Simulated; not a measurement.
# What PBE and PBE0 cost for Ba6S5

Ba6S5 has 11 atoms, and is taken here as neutral and with spin multiplicity 3, which need not be its ground state. A run at the PBE0-D4/def2-SVP level (270 basis functions) took 59 s, on 4 threads of an Arm Neoverse V1. Every run below took under five minutes.

Neighbour distances: Ba–Ba 4.32 to 5.33 Å, Ba–S 2.79 to 3.20 Å. Single points, computed with an electronic-structure code. Settings: def2-SVP (270 functions); unrestricted; no search from other starts; core potential. Hardware for each run: 4 threads of an Arm Neoverse V1.
- PBE-D4 (started from an earlier run): 45 s; energy −2143.10457 hartree
- r²SCAN-D4 (started from an earlier run): 3.0 min; energy −2143.78735 hartree
- PBE0-D4: 59 s; energy −2143.15075 hartree

No ratio to PBE-D4 is drawn for r²SCAN-D4 or PBE0-D4, because of different settings or a start from an earlier run.

The PBE0-D4 run was launched with `dft run in.yaml --threads 4 --pin off --events-out ev --progress --plain --max-ram 6963MiB`.

Times are wall-clock times, each measured once on a shared host, where other jobs can slow it. The times of the program are those of a development build of December 2026. The results hold for the settings shown, and need not be converged.
